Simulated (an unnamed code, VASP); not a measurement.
The cost of calculations on CrSi2As4

The system is a slab of composition CrSi2As4. A run at the HSE06 level (7 atoms, 6×6×1 k mesh) finished in 9.3 min in the unnamed code, on 4 threads of an Intel Xeon 6975P-C (Granite Rapids).

Cell: 7 atoms, edges of 3.559, 3.559 and 43.019 Å, angles of 90°, 90° and 120°. Single points with forces, stress and bands on a path, run with the unnamed code. Settings: no spin polarisation. Each run used 4 threads of an Intel Xeon 6975P-C (Granite Rapids).

Method  Basis        k mesh   Gap (eV)  Largest force (eV/Å)  Wall time  Notes
PBE     PAW, 420 eV  12×12×1  0.26      0.368                 10 s
r²SCAN  PAW, 500 eV  12×12×1  0.30      0.001                 16 s
HSE06   PAW, 420 eV  6×6×1    0.48      0.202                 9.3 min
PBE0    PAW, 420 eV  6×6×1    1.06      0.199                 9.3 min    also fields on a grid

No ratio to PBE is drawn for r²SCAN, HSE06 or PBE0, since the runs differ in settings.

The cell is the same as above. Single points with forces and stress, run with VASP 6.6.1. Settings: no spin polarisation.

Method  Basis                        k mesh   Gap (eV)  Largest force (eV/Å)
PBE     PAW (As, Cr_pv, Si), 400 eV  12×12×1  0.26      0.425
r²SCAN  PAW (As, Cr_pv, Si), 440 eV  12×12×1  0.31      0.026
PBE0    PAW (As, Cr_pv, Si), 400 eV  6×6×1    1.04      0.221

Another structure of this composition, at the start: 7 atoms, edges of 3.577, 3.577 and 43.019 Å, angles of 90°, 90° and 120°. Relaxation of the atoms and part of the cell, run with the unnamed code. Settings: plane waves to 500 eV with PAW; a 12×12×1 k mesh; no spin polarisation. r²SCAN took 53 s on 4 threads of an Intel Xeon 6975P-C (Granite Rapids). Result: gap 0.30 eV.

The HSE06 run was launched with:
    dft run input.yaml --threads 4 --pin off --max-ram 5529MiB --backend cpu --events-out ev --progress --plain --runs-dir out

Times are wall-clock times, each measured once on a host shared with other jobs, which makes it rough. The unnamed code was a development build of December 2026, and later builds may differ in speed. Gaps lie between the cell's highest filled and lowest empty level on the k mesh. The results hold for the settings shown, and need not be converged.
